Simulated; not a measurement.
# What PBE and CCSDT(Q) cost for CH4B

CH4B has 6 atoms, and is taken here with a charge of +1 and with spin multiplicity 1. A run at the CCSDT(Q)/cc-pVDZ level (48 basis functions) finished in 10 s, on 1 thread of an Intel Xeon at 2.8 GHz. Every run below took under a minute.

Neighbour distances: B–C 1.52 Å, C–H 1.09 Å, B–H 1.20 Å. Single points, computed with an electronic-structure code. Settings: cc-pVDZ (48 functions). Each run used 1 thread of an Intel Xeon at 2.8 GHz.

| Method | Energy (hartree) | Correlation energy (hartree) | HOMO–LUMO gap (eV) | Wall time | Notes |
| --- | --- | --- | --- | --- | --- |
| BLYP | −64.85455 | – | – | 0.81 s |  |
| PBE | −64.77959 | – | 0.72 | 0.84 s |  |
| r²SCAN | −64.84142 | – | – | 1.2 s |  |
| HF | −64.47832 | – | – | 0.39 s | unrestricted |
| B3LYP | −64.90351 | – | – | 0.57 s |  |
| PBE0 | −64.80077 | – | 2.99 | 0.48 s |  |
| ωB97M-V | −64.84835 | – | 7.64 | 1.9 s |  |
| B2PLYP | −64.81536 | – | – | 0.84 s | 2 frozen orbitals |
| MP2 | −64.65242 | −0.17410 | – | 0.57 s | 2 frozen orbitals; unrestricted; also forces |
| RPA@PBE | −64.82353 | −0.37605 | – | 1.1 s | 2 frozen orbitals |
| MRCISD+Q(8,8) | −64.69608 | – | – | 8.0 s | frozen core |
| SC-NEVPT2(8,8) | −64.65141 | – | – | 6.5 s | frozen core |
| CCSD(T) | −64.69572 | −0.21739 | – | 0.54 s | 2 frozen orbitals |
| BCCD(T) | −64.69572 | −0.21740 | – | 0.69 s | 2 frozen orbitals |
| CCSDT(Q) | −64.69658 | −0.21826 | – | 10 s | 2 frozen orbitals |

On like hardware and at like settings, RPA@PBE took about 0.90 times as long as r²SCAN, SC-NEVPT2(8,8) about 5.2 times and CCSDT(Q) about 8.5 times. A ratio under one can come from fewer iterations or a quieter host. No ratio to r²SCAN is drawn for some of the others, because of different settings or a very short run. CCSDT(Q) lies 0.86 millihartree below CCSD(T).

The CCSDT(Q) run was launched with `dft run in.yaml --threads 1 --pin off --events-out ev --progress --plain --max-ram 2393MiB`.

Times are wall-clock times, each measured once on a host shared with other jobs, which makes it rough. The times of the program are those of a development build of December 2026. Unless noted, its times include a search for a lower state from other starts. Results belong to these settings; their convergence is not shown here.
